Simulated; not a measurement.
# How long does CCSD(T) take for C2H9FSeSi2?

C2H9FSeSi2 (SMILES C[SiH2][Se][SiH](C)F) has 15 atoms, and is taken here as neutral and with spin multiplicity 1. A run at the CCSD(T)/def2-SVP level (155 basis functions) took 38 s, on 4 threads of an Arm Neoverse V1.

Neighbour distances include: Si–Se 2.27 to 2.30 Å, Si–F 1.63 Å, Si–C 1.86 to 1.87 Å, Si–H 1.49 Å. Single points, run with an electronic-structure code. Each one ran with 4 threads of an Arm Neoverse V1.
- MP2 (def2-TZVPP, 351 functions; 22 frozen orbitals): 11 s; energy −3159.50058 hartree, correlation energy −1.12611 hartree
- CCSD(T) (def2-SVP, 155 functions; 22 frozen orbitals): 38 s; energy −3158.64217 hartree, correlation energy −0.99479 hartree

No cost ratio is given, since the runs differ in settings.

Another geometry was used too. Neighbour distances include: Si–Se 2.27 to 2.31 Å, Si–F 1.62 Å, Si–C 1.89 Å, Si–H 1.45 to 1.46 Å. Single point, run with an electronic-structure code. Settings: def2-SVP (155 functions); no search from other starts. r²SCAN-D4 took 2.5 s on 4 threads of an Arm Neoverse V1. Result: energy −3161.38272 hartree.

The CCSD(T)/def2-SVP run was launched with `dft run input.yaml --threads 4 --pin off --max-ram 7830MiB --events-out events.jsonl --progress --plain --runs-dir runs`.

Each time is the wall time of a single run on a shared host, where other jobs can slow it. The times of the program are those of a development build of December 2026. Unless noted, its times include a search for a lower state from other starts. Results belong to these settings; their convergence is not shown here.
